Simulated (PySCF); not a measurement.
# C5H2F6: results and run times by method

C5H2F6 (SMILES C=C(C(F)=C(F)F)C(F)(F)F) has 13 atoms, and is taken here as neutral and with spin multiplicity 1. An NMR calculation at the PBE0/pcSseg-1 level (197 basis functions) took 53 s in PySCF, on 1 thread of an AMD EPYC 7R43 (Zen 3). Every run below took under five minutes.

Neighbour distances: C–F 1.31 to 1.35 Å, C–C 1.33 to 1.51 Å, C–H 1.08 Å. NMR calculations with field gradients, computed with PySCF 2.14.0 (with in-house routines). Settings: pcSseg-1 (197 functions); density fitting. Each one ran with 1 thread of an AMD EPYC 7R43 (Zen 3).

| Method | Mean C shielding (ppm) | Mean H shielding (ppm) | HOMO–LUMO gap (eV) | Wall time | Notes |
| --- | --- | --- | --- | --- | --- |
| PBE0 | 48.1 | 25.43 | 5.73 | 53 s |  |
| ωB97X-D | 46.9 | 25.11 | 9.32 | 69 s | continuum solvent, dichloromethane |

No cost ratio is given, since the runs differ in settings.

Times are wall-clock times, each measured once on a host shared with other jobs, which makes it rough. The results hold for the settings shown, and need not be converged.
